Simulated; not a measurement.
# MoF2 at 8 levels of theory: results, times and hardware

MoF2 has 3 atoms, and is taken here as neutral and with spin multiplicity 7, which need not be its ground state. A run at the RPA@PBE/def2-SVP level (59 basis functions) needed 12 s, on 1 thread of an AMD EPYC 7R13 (Zen 3).

Neighbour distances: Mo–F 1.89 Å. Single points, computed with an electronic-structure code. Settings: def2-SVP (59 functions); unrestricted; core potential. Hardware for each run: 1 thread of an AMD EPYC 7R13 (Zen 3).

| Method | Energy (hartree) | Correlation energy (hartree) | Wall time | Notes |
| --- | --- | --- | --- | --- |
| PBE | −267.38256 | – | 8.5 s |  |
| r²SCAN | −267.50462 | – | 22 s |  |
| HF | −266.15226 | – | 2.2 s |  |
| B3LYP | −267.55221 | – | 5.5 s |  |
| PBE0 | −267.33493 | – | 19 s |  |
| ωB97M-V | −267.36718 | – | 13 s |  |
| B2PLYP | −267.18693 | – | 9.0 s | 6 frozen orbitals |
| RPA@PBE | −266.83110 | −0.78283 | 12 s | 6 frozen orbitals |

No ratio to PBE is drawn for the higher levels, because of searches for a lower state.

The RPA@PBE run was launched with `dft run in.yaml --threads 1 --pin off --events-out ev --progress --plain --max-ram 2560MiB --backend cpu`.

Times are wall-clock times, each measured once on a host shared with other jobs, which makes it rough. The times of the program are those of a development build of December 2026. Unless noted, its times include a search for a lower state from other starts. The results hold for the settings shown, and need not be converged.
